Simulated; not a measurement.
What PBE and CCSD(T) cost for C3H7OSb

C3H7OSb (SMILES [CH3][Sb]1[CH2]O[CH2]1) has 12 atoms, and is taken here as neutral and with spin multiplicity 1. A run at the CCSD(T)/def2-TZVPP level (272 basis functions) finished in 6.5 min, on 4 threads of an Arm Neoverse V1.

Neighbour distances: C–Sb 2.16 to 2.19 Å, C–O 1.42 Å, C–H 1.09 to 1.10 Å. Single points, computed with an electronic-structure code. Settings: core potential. Each run used 4 threads of an Arm Neoverse V1.

Method     Basis                       Energy (hartree)  Correlation energy (hartree)  HOMO–LUMO gap (eV)  Dipole (D)  Wall time  Notes
PBE-D4     def2-TZVPP (272 functions)  −433.79700        –                             3.55                1.06        3.1 s      also forces
r²SCAN-D4  def2-TZVPP (272 functions)  −434.01773        –                             3.94                1.08        6.0 s      also forces
PBE0-D4    def2-TZVPP (272 functions)  −433.82110        –                             5.48                –           3.7 s
ωB97M-V    def2-TZVPP (272 functions)  −433.90496        –                             9.25                1.33        14 s       also forces
ωB97X-V    def2-TZVPP (272 functions)  −433.95431        –                             9.55                –           10 s
B2PLYP     def2-TZVPP (272 functions)  −433.66070        –                             –                   –           7.5 s      8 frozen orbitals
MP2        def2-QZVPP (520 functions)  −433.22307        −1.40145                      –                   –           31 s       8 frozen orbitals
CCSD(T)    def2-TZVPP (272 functions)  −432.98744        −1.17689                      –                   –           6.5 min    8 frozen orbitals

With matching settings and hardware, r²SCAN-D4/def2-TZVPP took about 1.9 times as long as PBE-D4/def2-TZVPP, and ωB97M-V/def2-TZVPP about 4.5 times. No ratio to PBE-D4/def2-TZVPP is drawn for the other higher levels, since the runs differ in settings.

Neighbour distances at the start: C–Sb 2.19 to 2.25 Å, C–O 1.42 Å, C–H 1.11 to 1.12 Å. Geometry optimisations, run with an electronic-structure code. Settings: core potential.

Method     Basis                      Energy (hartree)  Dipole (D)  Wall time  Hardware
r²SCAN-D4  def2-SVP (117 functions)   −433.77693        1.16        47 s       1 thread, Intel Xeon Platinum 8488C (Sapphire Rapids)
PBE0-D4    def2-TZVP (216 functions)  −433.81860        1.19        36 s       4 threads, Arm Neoverse V1

No cost ratio is given, since the runs differ in hardware and settings.

The CCSD(T)/def2-TZVPP run was launched with:
    dft run in.yaml --threads 4 --pin off --events-out ev --progress --plain --max-ram 10444MiB

Each time is the wall time of a single run on a shared host, where other jobs can slow it. The program was a development build of December 2026, and later builds may differ in speed. Unless noted, its times include a search for a lower state from other starts. Results belong to these settings; their convergence is not shown here.
